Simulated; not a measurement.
# What r²SCAN and CCSD(T) cost for C5H4N2O2

C5H4N2O2 (SMILES O=Cc1ccnn1C=O) has 13 atoms, and is taken here as neutral and with spin multiplicity 1. A run at the CCSD(T)/def2-SVP level (146 basis functions) took 2.6 min, on 2 threads of an AMD EPYC (Zen 3).

Neighbour distances include: C–O 1.20 to 1.21 Å, N–N 1.35 Å, C–N 1.32 to 1.41 Å, C–C 1.38 to 1.48 Å. Single points, computed with an electronic-structure code. Each run used 2 threads of an AMD EPYC (Zen 3).

| Method | Basis | Energy (hartree) | Correlation energy (hartree) | Wall time | Notes |
| --- | --- | --- | --- | --- | --- |
| MP2 | def2-TZVPP (335 functions) | −452.05573 | −1.63041 | 56 s | 9 frozen orbitals |
| CCSD(T) | def2-SVP (146 functions) | −451.31549 | −1.40896 | 2.6 min | 9 frozen orbitals |

No ratio is drawn from the two times, since the runs differ in settings.

Another geometry was used too. Neighbour distances include: C–O 1.19 to 1.20 Å, N–N 1.34 Å, C–N 1.31 to 1.39 Å, C–C 1.38 to 1.46 Å. Single point, run with an electronic-structure code. Settings: def2-SVP (146 functions); no search from other starts. r²SCAN-D4 took 5.7 s on 2 threads of an AMD EPYC (Zen 3). Result: energy −452.28019 hartree, HOMO–LUMO gap 2.91 eV.

The CCSD(T)/def2-SVP run was launched with `dft run input.yaml --threads 2 --pin off --max-ram 5220MiB --events-out events.jsonl --progress --plain --runs-dir runs`.

Times are wall-clock times, each measured once on a host shared with other jobs, which makes it rough. The times of the program are those of a development build of December 2026. Unless noted, its times include a search for a lower state from other starts. The results hold for the settings shown, and need not be converged.
